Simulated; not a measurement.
# Timings for LiNbO3: PBE, PBE0 and more

LiNbO3 has 5 atoms, and is taken here with a charge of +1 and with spin multiplicity 2. A run at the PBE0-D4/def2-TZVP level (147 basis functions) finished in 2.6 s, on 4 threads of an Arm Neoverse V2, building on an earlier run. Every run below took under ten seconds.

Neighbour distances: Nb–O 1.73 to 2.00 Å, Li–Nb 2.56 Å, O–O 1.47 Å, Li–O 1.92 to 1.99 Å. Single points, computed with an electronic-structure code. Settings: def2-TZVP (147 functions); unrestricted; no search from other starts; core potential; started from an earlier run. Each run used 4 threads of an Arm Neoverse V2.

| Method | Energy (hartree) | Wall time |
| --- | --- | --- |
| PBE-D4 | −289.87330 | 2.0 s |
| r²SCAN-D4 | −290.00757 | 4.0 s |
| PBE0-D4 | −289.80427 | 2.6 s |

No ratio to PBE-D4 is drawn for r²SCAN-D4 or PBE0-D4, because of a start from an earlier run.

The PBE0-D4 run was launched with `dft run in.yaml --threads 4 --pin off --events-out ev --progress --plain --max-ram 3916MiB`.

Each time is the wall time of a single run on a shared host, where other jobs can slow it. The times of the program are those of a development build of December 2026. The results hold for the settings shown, and need not be converged.
